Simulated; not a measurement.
# C2H4NaO: results and run times by method

C2H4NaO has 8 atoms, and is taken here with a charge of +1 and with spin multiplicity 1. A run at the r²SCAN-D4/def2-SVP level (77 basis functions) needed 5.1 s, on 1 thread of an AMD EPYC (Zen 3). Every run below took under ten seconds.

Neighbour distances include: Na–O 2.07 Å, Na–C 2.75 to 2.81 Å, C–O 1.38 Å, C–C 1.32 Å. Single points, run with an electronic-structure code. Each one ran with 1 thread of an AMD EPYC (Zen 3).
- r²SCAN-D4 (def2-SVP, 77 functions; no search from other starts): 5.1 s; energy −315.63844 hartree
- HF (STO-3G, 28 functions): 0.46 s; energy −310.75399 hartree

No cost ratio is given, since the runs differ in settings.

The r²SCAN-D4/def2-SVP run was launched with `dft run input.yaml --threads 1 --pin off --max-ram 2610MiB --events-out events.jsonl --progress --plain --runs-dir runs`.

Each time is the wall time of a single run on a shared host, where other jobs can slow it. The times of the program are those of a development build of December 2026. Unless noted, its times include a search for a lower state from other starts. The results hold for the settings shown, and need not be converged.
